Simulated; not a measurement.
# The cost of calculations on CH4GeSn

CH4GeSn (SMILES [CH3][SnH]=[Ge]) has 7 atoms, and is taken here as neutral and with spin multiplicity 3, which need not be its ground state. A run at the r²SCAN-D4/def2-SVP level (92 basis functions) finished in 2.9 s, on 2 threads of an Intel Xeon at 2.7 GHz.

Neighbour distances: Sn–Ge 2.51 Å, Sn–C 2.24 Å, Sn–H 1.84 Å, C–H 1.09 Å. Single points, run with an electronic-structure code. Settings: unrestricted. Hardware for each run: 2 threads of an Intel Xeon at 2.7 GHz.

| Method | Basis | Energy (hartree) | Wall time | Notes |
| --- | --- | --- | --- | --- |
| r²SCAN-D4 | def2-SVP (92 functions) | −2331.50565 | 2.9 s | no search from other starts; core potential |
| HF | STO-3G (54 functions) | −8054.68739 | 5.7 s |  |

No ratio is drawn from the two times, since the runs differ in settings.

The r²SCAN-D4/def2-SVP run was launched with `dft run input.yaml --threads 2 --pin off --max-ram 4350MiB --events-out events.jsonl --progress --plain --runs-dir runs`.

Each time is the wall time of a single run on a host shared with other jobs, which makes it rough. The program was a development build of December 2026, and later builds may differ in speed. Unless noted, its times include a search for a lower state from other starts. Results belong to these settings; their convergence is not shown here.
